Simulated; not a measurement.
# The cost of calculations on NaTaO3

The system is a crystal of composition NaTaO3. A run at the HSE06 level (5 atoms, 6×6×6 k mesh) finished in 6.5 min, on 7 threads of an Arm Neoverse V2. Every run below took under ten minutes.

Cell: 5 atoms, space group Pm-3m, edges of 3.945 Å, angles of 90°, 12.28 Å³ per atom. Single points with forces, bands on a path and populations, computed with an electronic-structure code. Settings: a 6×6×6 k mesh; no spin polarisation. Hardware for each run: 7 threads of an Arm Neoverse V2.

| Method | Basis | Gap (eV) | Wall time | Notes |
| --- | --- | --- | --- | --- |
| PBEsol | PAW, 420 eV | 2.29 | 2.0 s | also stress |
| r²SCAN | PAW, 500 eV | 2.80 | 2.1 s |  |
| HSE06 | PAW, 420 eV | 3.76 | 6.5 min |  |

No ratio to PBEsol is drawn for r²SCAN or HSE06, since the runs differ in settings. The gap is 1.47 eV wider with HSE06 than with PBEsol.

The HSE06 run was launched with `dft run in.yaml --threads 7 --pin off --max-ram 13300MiB --runs-dir r --events-out ev --progress --plain`.

Times are wall-clock times, each measured once on a shared host, where other jobs can slow it. The program was a development build of December 2026, and later builds may differ in speed. Gaps are read on the k mesh, which can miss the band edges. The results hold for the settings shown, and need not be converged.
